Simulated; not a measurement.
# The cost of calculations on ZnSiH3O2

ZnSiH3O2 has 7 atoms, and is taken here as neutral and with spin multiplicity 2. A run at the r²SCAN-D4/def2-SVP level (92 basis functions) needed 1.9 s, on 2 threads of an Intel Xeon 6975P-C (Granite Rapids).

Neighbour distances include: Zn–Si 2.75 Å, Zn–O 2.12 Å, Si–O 1.52 to 1.64 Å, Zn–H 1.50 to 1.53 Å. Single points, computed with an electronic-structure code. Settings: unrestricted. Hardware for each run: 2 threads of an Intel Xeon 6975P-C (Granite Rapids).
- r²SCAN-D4 (def2-SVP, 92 functions; no search from other starts): 1.9 s; energy −2220.52581 hartree
- HF (STO-3G, 40 functions): 3.9 s; energy −2192.41900 hartree

No ratio is drawn from the two times, since the runs differ in settings. ⟨S²⟩ of the unrestricted determinant reaches 1.79, against 0.75 for a pure spin state.

The r²SCAN-D4/def2-SVP run was launched with `dft run input.yaml --threads 2 --pin off --max-ram 4350MiB --events-out events.jsonl --progress --plain --runs-dir runs`.

Times are wall-clock times, each measured once on a host shared with other jobs, which makes it rough. The program was a development build of December 2026, and later builds may differ in speed. Unless noted, its times include a search for a lower state from other starts. Results belong to these settings; their convergence is not shown here.
